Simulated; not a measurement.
# C2H7BFNSi: results and run times by method

C2H7BFNSi (SMILES C=CB(N)[SiH2]F) has 13 atoms, and is taken here as neutral and with spin multiplicity 1. A run at the CCSD(T)/def2-TZVPP level (295 basis functions) finished in 18 min, on 4 threads of an Arm Neoverse V1.

Neighbour distances include: Si–F 1.61 Å, B–Si 2.02 Å, C–C 1.33 Å, B–N 1.39 Å. Single points, computed with an electronic-structure code. Each one ran with 4 threads of an Arm Neoverse V1.

| Method | Basis | Energy (hartree) | Correlation energy (hartree) | HOMO–LUMO gap (eV) | Dipole (D) | Wall time | Notes |
| --- | --- | --- | --- | --- | --- | --- | --- |
| PBE-D4 | def2-TZVPP (295 functions) | −549.10071 | – | 4.18 | 3.23 | 3.5 s | also forces |
| r²SCAN-D4 | def2-TZVPP (295 functions) | −549.39484 | – | 4.60 | 3.24 | 7.0 s | also forces |
| B3LYP-D4 | def2-TZVPP (295 functions) | −549.60957 | – | 5.87 | 3.24 | 7.0 s | also forces |
| PBE0-D4 | def2-TZVPP (295 functions) | −549.14895 | – | 6.26 | – | 4.4 s |  |
| ωB97X-V | def2-TZVPP (295 functions) | −549.43209 | – | 10.73 | – | 11 s |  |
| B2PLYP | def2-TZVPP (295 functions) | −549.24443 | – | – | – | 8.5 s | 10 frozen orbitals |
| MP2 | def2-QZVPP (565 functions) | −548.62136 | −1.07818 | – | – | 40 s | 10 frozen orbitals |
| CCSD(T) | def2-TZVPP (295 functions) | −548.61345 | −1.09157 | – | – | 18 min | 10 frozen orbitals |

With matching settings and hardware, r²SCAN-D4/def2-TZVPP took about 2.0 times as long as PBE-D4/def2-TZVPP, and B3LYP-D4/def2-TZVPP about 2.0 times. No ratio to PBE-D4/def2-TZVPP is drawn for the other higher levels, since the runs differ in settings.

The CCSD(T)/def2-TZVPP run was launched with `dft run in.yaml --threads 4 --pin off --events-out ev --progress --plain --max-ram 10444MiB`.

Times are wall-clock times, each measured once on a host shared with other jobs, which makes it rough. The program was a development build of December 2026, and later builds may differ in speed. Unless noted, its times include a search for a lower state from other starts. The results hold for the settings shown, and need not be converged.
